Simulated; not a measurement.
# SiH3Se at 6 levels of theory: results, times and hardware

SiH3Se (SMILES [SiH3][Se-]) has 5 atoms, and is taken here with a charge of −1 and with spin multiplicity 1. A run at the CCSD(T)/def2-TZVPPD level (156 basis functions) took 8.0 s, on 2 threads of an Arm Neoverse V2. Every run below took under ten seconds.

Neighbour distances: Si–Se 2.19 Å, Si–H 1.51 Å. Single points, run with an electronic-structure code. Settings: def2-TZVPPD (156 functions). Hardware for each run: 2 threads of an Arm Neoverse V2.
- PBE-D4: 1.2 s; energy −2692.42999 hartree
- r²SCAN-D4: 2.6 s; energy −2692.90639 hartree
- B3LYP-D4: 2.0 s; energy −2693.01418 hartree
- PBE0-D4: 1.9 s; energy −2692.53859 hartree, HOMO–LUMO gap 4.71 eV
- ωB97M-V: 6.5 s; energy −2692.77834 hartree
- CCSD(T) (14 frozen orbitals): 8.0 s; energy −2691.06023 hartree, correlation energy −0.45546 hartree

With matching settings and hardware, r²SCAN-D4 took about 2.1 times as long as PBE-D4, ωB97M-V about 5.2 times and CCSD(T) about 6.4 times.

The CCSD(T) run was launched with `dft run in.yaml --threads 2 --pin off --events-out ev --progress --plain --max-ram 4352MiB`.

Times are wall-clock times, each measured once on a host shared with other jobs, which makes it rough. The program was a development build of December 2026, and later builds may differ in speed. Unless noted, its times include a search for a lower state from other starts. Results belong to these settings; their convergence is not shown here.
